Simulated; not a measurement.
# CH7BrOSi at 2 levels of theory: results, times and hardware

CH7BrOSi has 11 atoms, and is taken here as neutral and with spin multiplicity 1. A geometry optimisation at the BHLYP-D4/def2-SVP level (113 basis functions) finished in 2.1 min, on 4 threads of an Arm Neoverse N1. Every run below took under five minutes.

Neighbour distances at the start include: Si–O 1.64 Å, C–O 1.40 Å, Br–H 1.47 Å, Si–H 1.45 to 1.48 Å. No bond of normal length joins CH6OSi and HBr, which come within 1.92 Å. Geometry optimisation, computed with an electronic-structure code. Settings: def2-SVP (113 functions); unrestricted. BHLYP-D4 took 2.1 min on 4 threads of an Arm Neoverse N1. Result: energy −2980.65037 hartree, dipole 3.39 D.

Neighbour distances at the start include: Si–O 1.73 Å, C–O 1.40 Å, Br–H 1.48 Å, Si–H 1.50 to 1.51 Å. No bond of normal length joins CH6OSi and HBr, which come within 2.26 Å. Geometry optimisation, run with an electronic-structure code. Settings: def2-SVP (113 functions). LDA took 26 s on 2 threads of an Arm Neoverse V1. Result: energy −2975.02528 hartree, dipole 3.65 D.

The BHLYP-D4 run was launched with `dft run input.yaml --threads 4 --pin off --max-ram 5120MiB --backend cpu --events-out ev --progress --plain --runs-dir out`.

Each time is the wall time of a single run on a host shared with other jobs, which makes it rough. The program was a development build of December 2026, and later builds may differ in speed. Unless noted, its times include a search for a lower state from other starts. The results hold for the settings shown, and need not be converged.
